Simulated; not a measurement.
# C3H9ClSi: results and run times by method

C3H9ClSi (SMILES CC(C)([SiH3])Cl) has 14 atoms, and is taken here as neutral and with spin multiplicity 3, which need not be its ground state. A run at the BHLYP/cc-pVTZ level (284 basis functions) took 29 s, on 4 threads of an Arm Neoverse V1. Every run below took under a minute.

Neighbour distances include: C–Cl 1.82 Å, Si–C 1.90 Å, C–C 1.52 Å, Si–H 1.48 to 1.49 Å. Single point, run with an electronic-structure code. Settings: cc-pVTZ (284 functions); unrestricted. BHLYP took 29 s on 4 threads of an Arm Neoverse V1. Result: energy −869.19154 hartree.

Another geometry was used too. Neighbour distances include: C–Cl 1.82 Å, Si–C 1.92 Å, C–C 1.52 Å, Si–H 1.46 to 1.47 Å. Single point, computed with an electronic-structure code. Settings: def2-SVP (123 functions); unrestricted; no search from other starts. r²SCAN-D4 took 3.3 s on 2 threads of an Intel Xeon 6975P-C (Granite Rapids). Result: energy −868.74920 hartree.

The BHLYP/cc-pVTZ run was launched with `dft run in.yaml --threads 4 --pin off --events-out ev --progress --plain --max-ram 10444MiB`.

Each time is the wall time of a single run on a shared host, where other jobs can slow it. The times of the program are those of a development build of December 2026. Unless noted, its times include a search for a lower state from other starts. Results belong to these settings; their convergence is not shown here.
